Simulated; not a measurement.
# What PBE and MP2 cost for H4O2

H4O2 (SMILES [OH3+].[OH]) has 6 atoms, and is taken here with a charge of +1 and with spin multiplicity 2. A geometry optimisation at the MP2/def2-TZVPP level (118 basis functions) took 43 s, on 2 threads of an Arm Neoverse N1. Every run below took under five minutes.

Neighbour distances at the start: O–H 0.97 to 1.07 Å. No bond of normal length joins H3O and HO, which come within 1.41 Å. Geometry optimisations, run with an electronic-structure code. Settings: def2-TZVPP (118 functions); unrestricted.

| Method | Energy (hartree) | Correlation energy (hartree) | Wall time | Hardware | Notes |
| --- | --- | --- | --- | --- | --- |
| PBE-D4 | −152.38120 | – | 22 s | 2 threads, AMD EPYC 7R43 (Zen 3) |  |
| r²SCAN-D4 | −152.47105 | – | 40 s | 2 threads, AMD EPYC 7R43 (Zen 3) |  |
| B3LYP-D4 | −152.55071 | – | 31 s | 2 threads, AMD EPYC 7R43 (Zen 3) |  |
| B2PLYP | −152.44427 | – | 1.7 min | 2 threads, AMD EPYC 7R43 (Zen 3) | 2 frozen orbitals |
| MP2 | −152.25751 | −0.46153 | 43 s | 2 threads, Arm Neoverse N1 | 2 frozen orbitals |

No ratio to PBE-D4 is drawn for the higher levels, because of different hardware or settings or possibly different numbers of steps.

The MP2 run was launched with `dft run input.yaml --threads 2 --pin off --max-ram 5120MiB --backend cpu --events-out ev --progress --plain --runs-dir out`.

Times are wall-clock times, each measured once on a shared host, where other jobs can slow it. The program was a development build of December 2026, and later builds may differ in speed. Unless noted, its times include a search for a lower state from other starts. Results belong to these settings; their convergence is not shown here.
